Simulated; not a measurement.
# LiTiRh2 at 2 levels of theory: results, times and hardware

The system is a crystal of composition LiTiRh2. A relaxation of cell and atoms at the r²SCAN level (4 atoms, 14×14×14 k mesh) finished in 95 s, on 1 thread of an Arm Neoverse V1.

Starting cell: 4 atoms, space group Fm-3m, edges of 4.229 Å, angles of 60°, 13.37 Å³ per atom. Relaxations of cell and atoms, computed with an electronic-structure code. Settings: a 14×14×14 k mesh; no spin polarisation. Each one ran with 1 thread of an Arm Neoverse V1.

| Method | Basis | Relaxed volume (Å³/atom) | Gap (eV) | Wall time |
| --- | --- | --- | --- | --- |
| PBE | PAW, 420 eV | 13.62 | none | 33 s |
| r²SCAN | PAW, 500 eV | 13.32 | none | 95 s |

No cost ratio is given, since the runs differ in settings.

The r²SCAN run was launched with `dft run input.yaml --threads 1 --pin off --max-ram 2560MiB --backend cpu --events-out ev --progress --plain --runs-dir out`.

Times are wall-clock times, each measured once on a shared host, where other jobs can slow it. The program was a development build of December 2026, and later builds may differ in speed. The results hold for the settings shown, and need not be converged.
